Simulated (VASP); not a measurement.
# The cost of calculations on FeCu2Te3

The system is a crystal of composition FeCu2Te3. A run at the r²SCAN level (6 atoms, 8×8×4 k mesh) needed 60 min in VASP, with 1 MPI rank on an Intel Xeon.

Cell: 6 atoms, space group P4mm, edges of 3.594, 3.594 and 12.148 Å, angles of 90°, 26.15 Å³ per atom. Single points with forces, stress and populations, run with VASP 6.6.1. Settings: an 8×8×4 k mesh; spin-polarised.
- PBE (plane waves to 600 eV with PAW (Cu, Fe, Te)): 12 min with 1 MPI rank on an AMD EPYC (Zen 5); no gap, pressure 0.0 GPa, largest force 0.012 eV/Å, net moment 3.10 μB
- r²SCAN (plane waves to 660 eV with PAW (Cu, Fe, Te)): 60 min with 1 MPI rank on an Intel Xeon; no gap, pressure 0.0 GPa, largest force 0.102 eV/Å, net moment 3.38 μB

No ratio is drawn from the two times, since the runs differ in hardware and settings. The time of r²SCAN includes a first step with PBE, which took 14 min.

Each step of the r²SCAN run was launched with `mpirun -np 1 vasp_std > vasp.out`.

Each time is the wall time of a single run on a host shared with other jobs, which makes it rough. Results belong to these settings; their convergence is not shown here.
